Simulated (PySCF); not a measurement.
The cost of calculations on C5HFN2O2

C5HFN2O2 (SMILES N#CC(=O)C(F)=C(O)C#N) has 11 atoms, and is taken here as neutral and with spin multiplicity 1. An NMR calculation at the PBE0/pcSseg-1 level (175 basis functions) finished in 24 s in PySCF, on 1 thread of an Intel Xeon Platinum 8375C (Ice Lake). Every run below took under a minute.

Neighbour distances include: C–F 1.36 Å, C–O 1.21 to 1.33 Å, C–N 1.14 Å, C–C 1.36 to 1.46 Å. NMR calculations, computed with PySCF 2.14.0 (with in-house routines). Settings: pcSseg-1 (175 functions); density fitting. Each run used 1 thread of an Intel Xeon Platinum 8375C (Ice Lake).

Method  Mean C shielding (ppm)  Mean H shielding (ppm)  HOMO–LUMO gap (eV)  Wall time
revPBE  48.9                    25.98                   2.79                37 s
PBE0    48.9                    25.80                   4.71                24 s

With matching settings and hardware, PBE0 took about 0.64 times as long as revPBE. A ratio under one can come from fewer iterations or a quieter host.

Times are wall-clock times, each measured once on a host shared with other jobs, which makes it rough. The results hold for the settings shown, and need not be converged.
